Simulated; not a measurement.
# Si2H6SO2 at 8 levels of theory: results, times and hardware

Si2H6SO2 (SMILES O[SiH2]S[SiH2]O) has 11 atoms, and is taken here as neutral and with spin multiplicity 1. A run at the CCSD(T)/def2-TZVPP level (272 basis functions) finished in 3.4 min, on 4 threads of an Arm Neoverse V2.

Neighbour distances: Si–S 2.12 to 2.15 Å, Si–O 1.64 to 1.66 Å, Si–H 1.48 to 1.49 Å, O–H 0.96 Å. Single points, computed with an electronic-structure code. Each one ran with 4 threads of an Arm Neoverse V2.

| Method | Basis | Energy (hartree) | Correlation energy (hartree) | HOMO–LUMO gap (eV) | Dipole (D) | Wall time | Notes |
| --- | --- | --- | --- | --- | --- | --- | --- |
| PBE-D4 | def2-TZVPP (272 functions) | −1130.86189 | – | 5.48 | 1.71 | 3.7 s | also forces |
| r²SCAN-D4 | def2-TZVPP (272 functions) | −1131.34316 | – | 6.18 | 1.73 | 7.5 s | also forces |
| PBE0-D4 | def2-TZVPP (272 functions) | −1130.95447 | – | 7.56 | – | 6.5 s |  |
| ωB97M-V | def2-TZVPP (272 functions) | −1131.37934 | – | 11.40 | 1.74 | 19 s | also forces |
| ωB97X-V | def2-TZVPP (272 functions) | −1131.28958 | – | 11.91 | – | 13 s |  |
| B2PLYP | def2-TZVPP (272 functions) | −1131.02716 | – | – | – | 8.0 s | 17 frozen orbitals |
| MP2 | def2-QZVPP (504 functions) | −1129.90242 | −0.98215 | – | – | 36 s | 17 frozen orbitals |
| CCSD(T) | def2-TZVPP (272 functions) | −1129.87272 | −0.98954 | – | – | 3.4 min | 17 frozen orbitals |

At the same numerical settings on the same kind of machine, ωB97M-V/def2-TZVPP took about 5.1 times as long as PBE-D4/def2-TZVPP. No ratio to PBE-D4/def2-TZVPP is drawn for the other higher levels, because of different settings or possibly different loads on the hosts.

The CCSD(T)/def2-TZVPP run was launched with `dft run in.yaml --threads 4 --pin off --events-out ev --progress --plain --max-ram 10444MiB`.

Each time is the wall time of a single run on a shared host, where other jobs can slow it. The program was a development build of December 2026, and later builds may differ in speed. Unless noted, its times include a search for a lower state from other starts. The results hold for the settings shown, and need not be converged.
